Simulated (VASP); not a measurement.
# Timings for BaNbCu2Si2F2: PBE and r²SCAN

The system is an interface cell of composition BaNbCu2Si2F2. A run at the r²SCAN level (8 atoms, 4×5×3 shifted k mesh) took 9.1 min in VASP, with 4 MPI ranks on an Intel Xeon Platinum 8488C (Sapphire Rapids). Every run below took under ten minutes.

Cell: 8 atoms, edges of 5.039, 4.080 and 7.548 Å, angles of 89.9°, 88.7° and 62.2°. Single points with forces, stress, populations and fields on a grid, run with VASP 6.6.1. Settings: a 4×5×3 shifted k mesh; spin-polarised.
- PBE (plane waves to 520 eV with PAW (Ba_sv, Cu, F, Nb_sv, Si)): 6.1 min with 1 MPI rank on an Intel Xeon Platinum 8375C (Ice Lake); no gap, largest force 10.645 eV/Å
- r²SCAN (plane waves to 580 eV with PAW (Ba_sv, Cu, F, Nb_sv, Si)): 9.1 min with 4 MPI ranks on an Intel Xeon Platinum 8488C (Sapphire Rapids); no gap, largest force 10.232 eV/Å

No cost ratio is given, since the runs differ in hardware and settings. The forces show that the atoms are well away from equilibrium. The time of r²SCAN includes a first step with PBE, which took 2.3 min.

Each step of the r²SCAN run was launched with `mpirun -np 4 vasp_std > vasp.out`.

Each time is the wall time of a single run on a shared host, where other jobs can slow it. The results hold for the settings shown, and need not be converged.
